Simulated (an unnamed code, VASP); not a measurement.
How long does HSE06 take for In3GaP4?

The system is a crystal of composition In3GaP4. A run at the HSE06 level (8 atoms, 4×4×2 k mesh) needed 1.9 min in the unnamed code, on 4 threads of an Arm Neoverse V1.

Cell: 8 atoms, space group P-4m2, edges of 4.089, 4.089 and 11.633 Å, angles of 90°, 24.32 Å³ per atom. Single points with forces, stress and bands on a path, run with the unnamed code. Settings: no spin polarisation. Each run used 4 threads of an Arm Neoverse V1.

Method  Basis        k mesh  Gap (eV)  Pressure (GPa)  Largest force (eV/Å)  Wall time  Notes
PBE     PAW, 420 eV  6×6×2   0.72      1.8             0.007                 16 s
r²SCAN  PAW, 500 eV  6×6×2   1.16      0.0             0.003                 12 s
HSE06   PAW, 420 eV  4×4×2   1.54      0.0             0.051                 1.9 min    also fields on a grid
PBE0    PAW, 420 eV  4×4×2   2.17      −0.2            0.055                 1.9 min    also fields on a grid

No ratio to PBE is drawn for r²SCAN, HSE06 or PBE0, since the runs differ in settings.

The cell is the same as above. Single points with forces and stress, run with VASP 6.6.1. Settings: plane waves to 520 eV with PAW (Ga_d, In_d, P); no spin polarisation.

Method  k mesh  Gap (eV)  Pressure (GPa)  Largest force (eV/Å)  Hardware                                          Notes
PBE     6×6×2   0.72      1.8             0.011                 1 MPI rank, AMD EPYC (Zen 5)
r²SCAN  6×6×2   1.16      −0.1            0.008                 1 MPI rank, AMD EPYC (Zen 5)
PBE0    4×4×2   2.20      −0.4            0.053                 4 MPI ranks, Intel Xeon 6975P-C (Granite Rapids)  PRECFOCK = Fast; also fields on a grid

From PBE to r²SCAN the gap goes from 0.72 to 1.16 eV. r²SCAN and PBE0 include a first step with PBE.

Starting cell: 8 atoms, space group P-4m2, edges of 4.128, 4.128 and 11.727 Å, angles of 90°, 24.98 Å³ per atom. Relaxation of cell and atoms, computed with the unnamed code. Settings: plane waves to 500 eV with PAW; a 6×6×2 k mesh; no spin polarisation. r²SCAN took 38 s on 4 threads of an Arm Neoverse V1. Result: relaxed volume 24.32 Å³/atom, gap 1.16 eV.

The HSE06 run was launched with:
    dft run input.yaml --threads 4 --pin off --max-ram 6451MiB --backend cpu --events-out ev --progress --plain --runs-dir out

Each time is the wall time of a single run on a host shared with other jobs, which makes it rough. The unnamed code was a development build of December 2026, and later builds may differ in speed. Gaps are read on the k mesh, which can miss the band edges. The results hold for the settings shown, and need not be converged.
